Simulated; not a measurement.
# The cost of calculations on C6H9NSi

C6H9NSi (SMILES C=CC1=C[SiH2]C=C1N) has 17 atoms, and is taken here as neutral and with spin multiplicity 1. A run at the r²SCAN-D4/def2-SVP level (161 basis functions) needed 3.9 s, on 2 threads of an Arm Neoverse V2. Every run below took under ten seconds.

Neighbour distances include: Si–C 1.86 to 1.88 Å, C–N 1.37 Å, C–C 1.33 to 1.48 Å, Si–H 1.47 Å. Single points, computed with an electronic-structure code. Each one ran with 2 threads of an Arm Neoverse V2.
- r²SCAN-D4 (def2-SVP, 161 functions; no search from other starts): 3.9 s; energy −577.74616 hartree, HOMO–LUMO gap 2.77 eV
- HF (STO-3G, 53 functions): 0.36 s; energy −568.91499 hartree

No cost ratio is given, since the runs differ in settings.

The r²SCAN-D4/def2-SVP run was launched with `dft run input.yaml --threads 2 --pin off --max-ram 5220MiB --events-out events.jsonl --progress --plain --runs-dir runs`.

Times are wall-clock times, each measured once on a host shared with other jobs, which makes it rough. The program was a development build of December 2026, and later builds may differ in speed. Unless noted, its times include a search for a lower state from other starts. The results hold for the settings shown, and need not be converged.
